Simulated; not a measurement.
# Timings for EuPb: PBE, r²SCAN and more

The system is a crystal of composition EuPb. A relaxation of cell and atoms at the r²SCAN level (2 atoms, 8×8×6 k mesh) took 14 s, on 8 threads of an Intel Xeon Platinum 8488C (Sapphire Rapids). Every run below took under a minute.

Starting cell: 2 atoms, space group P4/mmm, edges of 3.640, 3.640 and 4.772 Å, angles of 90°, 31.62 Å³ per atom. Relaxations of cell and atoms, run with an electronic-structure code. Further output: populations. Settings: spin-polarised.
- PBE (plane waves to 420 eV with PAW; 10×10×8 mesh): 48 s on 2 threads of an Arm Neoverse V2; relaxed volume 31.84 Å³/atom, no gap, net moment 6.95 μB
- PBEsol (plane waves to 420 eV with PAW; 8×8×6 mesh; also fields on a grid): 9.2 s on 8 threads of an Arm Neoverse V2; relaxed volume 29.35 Å³/atom, no gap, net moment 7.01 μB
- r²SCAN (plane waves to 500 eV with PAW; 8×8×6 mesh; also fields on a grid): 14 s on 8 threads of an Intel Xeon Platinum 8488C (Sapphire Rapids); relaxed volume 31.11 Å³/atom, no gap, net moment 6.97 μB

No ratio to PBE is drawn for r²SCAN, since the runs differ in hardware and settings.

The r²SCAN run was launched with `dft run input.yaml --threads 8 --pin off --max-ram 14336MiB --backend cpu --events-out ev --progress --plain --runs-dir out`.

Times are wall-clock times, each measured once on a shared host, where other jobs can slow it. The program was a development build of December 2026, and later builds may differ in speed. With spin, its times can include a search for a lower state. Some runs may not have reached the lowest state. The results hold for the settings shown, and need not be converged.
